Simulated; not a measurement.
# How long does HSE06 take for Hf16O31Cl?

The system is a supercell of composition Hf16O31Cl. A run at the HSE06 level (48 atoms, 1×1×1 shifted k mesh) finished in 45 s, on one NVIDIA H100 GPU and 4 threads of an AMD EPYC 7R13 (Zen 3). Every run below took under a minute.

Cell: 48 atoms, edges of 10.192, 10.353 and 5.271 Å, angles of 90°, 99.6° and 90°, 11.42 Å³ per atom. Single points with forces, populations and analysis of states, run with an electronic-structure code. Settings: a 1×1×1 shifted k mesh; spin-polarised; symmetry off. Each run used one NVIDIA H100 GPU and 4 threads of an AMD EPYC 7R13 (Zen 3).

| Method | Basis | Gap (eV) | Largest force (eV/Å) | Net moment (μB) | Wall time |
| --- | --- | --- | --- | --- | --- |
| r²SCAN | PAW, 500 eV | 0.41 | 0.211 | 1.00 | 9.8 s |
| HSE06 | PAW, 420 eV | 0.94 | 0.395 | 1.00 | 45 s |

No ratio is drawn from the two times, since the runs differ in settings. At one k point in this cell, the results of HSE06 may be off.

The HSE06 run was launched with `dft run in.yaml --threads 4 --pin off --max-ram 42750MiB --runs-dir r --events-out ev --progress --plain --backend cuda --devices 0, --max-vram 37GiB`.

Each time is the wall time of a single run on a shared host, where other jobs can slow it. Other jobs may have used the GPU too. The times of the program are those of a development build of December 2026. With spin, its times can include a search for a lower state. Gaps lie between the cell's highest filled and lowest empty level on the k mesh. The 1×1×1 mesh is coarse, and a denser one would cost more. The results hold for the settings shown, and need not be converged.
